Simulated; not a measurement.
# The cost of calculations on CH3ClF2MoO2

CH3ClF2MoO2 has 10 atoms, and is taken here as neutral and with spin multiplicity 1. A run at the r²SCAN-D4/def2-SVP level (134 basis functions) finished in 3.6 s, on 2 threads of an Arm Neoverse V2. Every run below took under ten seconds.

Neighbour distances include: Mo–Cl 2.13 Å, Mo–O 1.64 Å, C–F 1.31 Å, C–O 1.16 Å. No bond of normal length joins CF2O and MoH3OCl, which come within 2.68 Å. Single points, run with an electronic-structure code. Hardware for each run: 2 threads of an Arm Neoverse V2.
- r²SCAN-D4 (def2-SVP, 134 functions; no search from other starts; core potential): 3.6 s; energy −917.84980 hartree, HOMO–LUMO gap 3.00 eV
- HF (STO-3G, 64 functions): 0.76 s; energy −4773.44963 hartree

No ratio is drawn from the two times, since the runs differ in settings.

The r²SCAN-D4/def2-SVP run was launched with `dft run input.yaml --threads 2 --pin off --max-ram 6090MiB --events-out events.jsonl --progress --plain --runs-dir runs`.

Each time is the wall time of a single run on a shared host, where other jobs can slow it. The program was a development build of December 2026, and later builds may differ in speed. Unless noted, its times include a search for a lower state from other starts. The results hold for the settings shown, and need not be converged.
